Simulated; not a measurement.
# Timings for Be10O10: PBE, RPA@PBE and more

Be10O10 has 20 atoms, and is taken here as neutral and with spin multiplicity 1. A run at the RPA@PBE/def2-SVP level (230 basis functions) took 15 s, on 4 threads of an Arm Neoverse V2, building on an earlier run. Every run below took under a minute.

Neighbour distances: Be–O 1.42 to 1.65 Å, Be–Be 2.21 Å. Single points, computed with an electronic-structure code. Settings: no search from other starts. Each one ran with 4 threads of an Arm Neoverse V2.

| Method | Basis | Energy (hartree) | Correlation energy (hartree) | HOMO–LUMO gap (eV) | Wall time | Notes |
| --- | --- | --- | --- | --- | --- | --- |
| PBE-D4 | def2-SVP (230 functions) | −899.24093 | – | 5.11 | 6.0 s | started from an earlier run |
| r²SCAN-D4 | def2-TZVP (500 functions) | −900.96780 | – | 5.68 | 25 s | started from an earlier run; also forces |
| HF | 6-31G (180 functions) | −896.20080 | – | 14.69 | 2.1 s |  |
| B3LYP-D4 | 6-31G (180 functions) | −901.02243 | – | 7.10 | 5.5 s |  |
| PBE0-D4 | def2-SVP (230 functions) | −899.26341 | – | 7.43 | 8.5 s | started from an earlier run |
| MP2 | def2-SVP (230 functions) | −897.71235 | −2.10536 | – | 7.5 s | 10 frozen orbitals; started from an earlier run |
| RPA@PBE | def2-SVP (230 functions) | −898.51385 | −3.04934 | – | 15 s | 10 frozen orbitals; started from an earlier run |

With matching settings and hardware, B3LYP-D4/6-31G took about 2.6 times as long as HF/6-31G. No ratio to HF/6-31G is drawn for PBE0-D4/def2-SVP, MP2/def2-SVP or RPA@PBE/def2-SVP, since the runs differ in settings.

The RPA@PBE/def2-SVP run was launched with `dft run in.yaml --threads 4 --pin off --events-out ev --progress --plain --max-ram 6963MiB`.

Each time is the wall time of a single run on a shared host, where other jobs can slow it. The times of the program are those of a development build of December 2026. Results belong to these settings; their convergence is not shown here.
